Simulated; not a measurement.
# KH3F4 at 4 levels of theory: results, times and hardware

The system is a crystal of composition KH3F4. A run at the HSE06 level (16 atoms, 4×4×4 k mesh) needed 79 s, on one NVIDIA H100 GPU and 2 threads of an AMD EPYC 7R13 (Zen 3). Every run below took under five minutes.

Cell: 16 atoms, space group R-3c, edges of 5.758 Å, angles of 80.4°, 11.48 Å³ per atom. Single points with forces, stress and bands on a path, computed with an electronic-structure code. Settings: a 4×4×4 k mesh; no spin polarisation. Each one ran with one NVIDIA H100 GPU and 2 threads of an AMD EPYC 7R13 (Zen 3).

| Method | Basis | Gap (eV) | Pressure (GPa) | Largest force (eV/Å) | Wall time |
| --- | --- | --- | --- | --- | --- |
| PBE | PAW, 420 eV | 7.71 | 2.8 | 0.445 | 18 s |
| r²SCAN | PAW, 500 eV | 8.53 | 0.0 | 0.004 | 4.3 s |
| HSE06 | PAW, 420 eV | 9.99 | 0.7 | 0.265 | 79 s |
| PBE0 | PAW, 420 eV | 10.78 | 0.7 | 0.259 | 1.9 min |

No ratio to PBE is drawn for r²SCAN, HSE06 or PBE0, since the runs differ in settings. From PBE to HSE06 the gap goes from 7.71 to 9.99 eV. A busy host probably lengthened the runs of PBE, r²SCAN and HSE06.

Starting cell: 16 atoms, space group R-3c, edges of 6.166 Å, angles of 74.2°, 13.25 Å³ per atom. Relaxation of cell and atoms, run with an electronic-structure code. Further output: fields on a grid. Settings: plane waves to 500 eV with PAW; a 4×4×4 k mesh; no spin polarisation. r²SCAN took 63 s on one NVIDIA H100 GPU and 2 threads of an AMD EPYC 7R13 (Zen 3). Result: relaxed volume 11.48 Å³/atom, gap 8.53 eV.

Times are wall-clock times, each measured once on a shared host, where other jobs can slow it. Other jobs may have used the GPU too. The times of the program are those of a development build of December 2026. Gaps are read on the k mesh, which can miss the band edges. The results hold for the settings shown, and need not be converged.
